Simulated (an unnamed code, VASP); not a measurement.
What PBE and HSE06 cost for WP2

The system is a crystal of composition WP2. A run at the HSE06 level (6 atoms, 6×6×4 k mesh) needed 97 s in the unnamed code, on one NVIDIA H100 GPU and 2 threads of an AMD EPYC 7R13 (Zen 3).

Cell: 6 atoms, space group C2/m, edges of 4.536, 4.536 and 7.466 Å, angles of 117.4°, 117.4° and 40.9°, 14.60 Å³ per atom. Single points with forces and stress, run with the unnamed code. Settings: a 6×6×4 k mesh; no spin polarisation.

Method  Basis        Gap (eV)  Pressure (GPa)  Largest force (eV/Å)  Wall time  Hardware                                                Notes
PBE     PAW, 420 eV  none      3.4             0.193                 14 s       1 thread, Intel Xeon at 2.5 GHz (Skylake/Cascade Lake)
r²SCAN  PAW, 500 eV  none      1.0             0.280                 18 s       1 thread, Arm Neoverse V1
HSE06   PAW, 420 eV  none      −2.4            0.167                 97 s       1 × NVIDIA H100 + 2 threads, AMD EPYC 7R13 (Zen 3)      also bands on a path
PBE0    PAW, 420 eV  none      −2.6            0.203                 38 s       1 × NVIDIA H100 + 2 threads, AMD EPYC 7R13 (Zen 3)

No ratio to PBE is drawn for r²SCAN, HSE06 or PBE0, since the runs differ in hardware and settings.

Starting cell: 6 atoms, space group C2/m, edges of 4.552, 4.552 and 7.508 Å, angles of 117.2°, 117.2° and 41°, 14.85 Å³ per atom. Relaxations of cell and atoms, computed with VASP 6.6.1. Settings: a 12×12×6 k mesh; no spin polarisation.

Method  Basis                  Relaxed volume (Å³/atom)  Gap (eV)
LDA     PAW (P, W_sv), 500 eV  14.25                     none
r²SCAN  PAW (P, W_sv), 550 eV  14.70                     none

No cost ratio is given, since the runs differ in hardware and settings.

Each step of the r²SCAN (VASP) run was launched with:
    mpirun -np 1 vasp_std > vasp.out

Times are wall-clock times, each measured once on a shared host, where other jobs can slow it. Other jobs may have used the GPU too. The unnamed code was a development build of December 2026, and later builds may differ in speed. Results belong to these settings; their convergence is not shown here.
